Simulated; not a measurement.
# What HF and r²SCAN cost for BNO2

BNO2 has 4 atoms, and is taken here as neutral and with spin multiplicity 3, which need not be its ground state. A run at the r²SCAN-D4/def2-SVP level (56 basis functions) needed 2.9 s, on 1 thread of an Arm Neoverse V1. Every run below took under ten seconds.

Neighbour distances: N–O 1.16 Å, B–O 1.18 Å. No bond of normal length joins BO and NO, which come within 2.56 Å. Single points, computed with an electronic-structure code. Settings: unrestricted. Each one ran with 1 thread of an Arm Neoverse V1.

| Method | Basis | Energy (hartree) | Wall time | Notes |
| --- | --- | --- | --- | --- |
| r²SCAN-D4 | def2-SVP (56 functions) | −229.62095 | 2.9 s | no search from other starts |
| HF | STO-3G (20 functions) | −225.70644 | 0.30 s |  |

No cost ratio is given, since the runs differ in settings. ⟨S²⟩ of the unrestricted determinant reaches 2.39, against 2.00 for a pure spin state.

The r²SCAN-D4/def2-SVP run was launched with `dft run input.yaml --threads 1 --pin off --max-ram 2610MiB --events-out events.jsonl --progress --plain --runs-dir runs`.

Times are wall-clock times, each measured once on a host shared with other jobs, which makes it rough. The times of the program are those of a development build of December 2026. Unless noted, its times include a search for a lower state from other starts. The results hold for the settings shown, and need not be converged.
